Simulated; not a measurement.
# Timings for C5H5Cl2N: r²SCAN, CCSD(T) and more

C5H5Cl2N (SMILES C=C(C#N)CC(Cl)Cl) has 13 atoms, and is taken here as neutral and with spin multiplicity 1. A run at the CCSD(T)/def2-SVP level (145 basis functions) took 32 s, on 4 threads of an Arm Neoverse V1. Every run below took under a minute.

Neighbour distances: C–Cl 1.80 Å, C–N 1.17 Å, C–C 1.35 to 1.53 Å, C–H 1.10 to 1.11 Å. Single points, computed with an electronic-structure code. Each one ran with 4 threads of an Arm Neoverse V1.

| Method | Basis | Energy (hartree) | Correlation energy (hartree) | Wall time | Notes |
| --- | --- | --- | --- | --- | --- |
| MP2 | def2-TZVPP (340 functions) | −1167.15150 | −1.37524 | 12 s | 16 frozen orbitals |
| CCSD(T) | def2-SVP (145 functions) | −1166.37587 | −1.19496 | 32 s | 16 frozen orbitals |

No cost ratio is given, since the runs differ in settings.

Another geometry was used too. Neighbour distances: C–Cl 1.78 Å, C–N 1.15 Å, C–C 1.33 to 1.52 Å, C–H 1.08 to 1.09 Å. Single point, computed with an electronic-structure code. Settings: def2-SVP (145 functions); no search from other starts. r²SCAN-D4 took 2.3 s on 4 threads of an Arm Neoverse V1. Result: energy −1167.97137 hartree.

The CCSD(T)/def2-SVP run was launched with `dft run input.yaml --threads 4 --pin off --max-ram 7830MiB --events-out events.jsonl --progress --plain --runs-dir runs`.

Each time is the wall time of a single run on a shared host, where other jobs can slow it. The times of the program are those of a development build of December 2026. Unless noted, its times include a search for a lower state from other starts. The results hold for the settings shown, and need not be converged.
